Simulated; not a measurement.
# What HF and r²SCAN cost for C2H2GeSi

C2H2GeSi has 6 atoms, and is taken here as neutral and with spin multiplicity 1. A run at the r²SCAN-D4/def2-SVP level (88 basis functions) finished in 2.6 s, on 2 threads of an Intel Xeon at 2.5 GHz (Skylake/Cascade Lake). Every run below took under ten seconds.

Neighbour distances: Ge–Si 2.56 Å, Ge–C 1.89 Å, Si–C 1.97 to 2.04 Å, C–C 1.31 Å. No bond of normal length joins C2GeSi, H and H, which come within 0.80 Å. Single points, run with an electronic-structure code. Hardware for each run: 2 threads of an Intel Xeon at 2.5 GHz (Skylake/Cascade Lake).
- r²SCAN-D4 (def2-SVP, 88 functions; no search from other starts): 2.6 s; energy −2443.22949 hartree
- HF (STO-3G, 39 functions): 0.65 s; energy −2413.05878 hartree

No cost ratio is given, since the runs differ in settings.

The r²SCAN-D4/def2-SVP run was launched with `dft run input.yaml --threads 2 --pin off --max-ram 4350MiB --events-out events.jsonl --progress --plain --runs-dir runs`.

Times are wall-clock times, each measured once on a host shared with other jobs, which makes it rough. The program was a development build of December 2026, and later builds may differ in speed. Unless noted, its times include a search for a lower state from other starts. The results hold for the settings shown, and need not be converged.
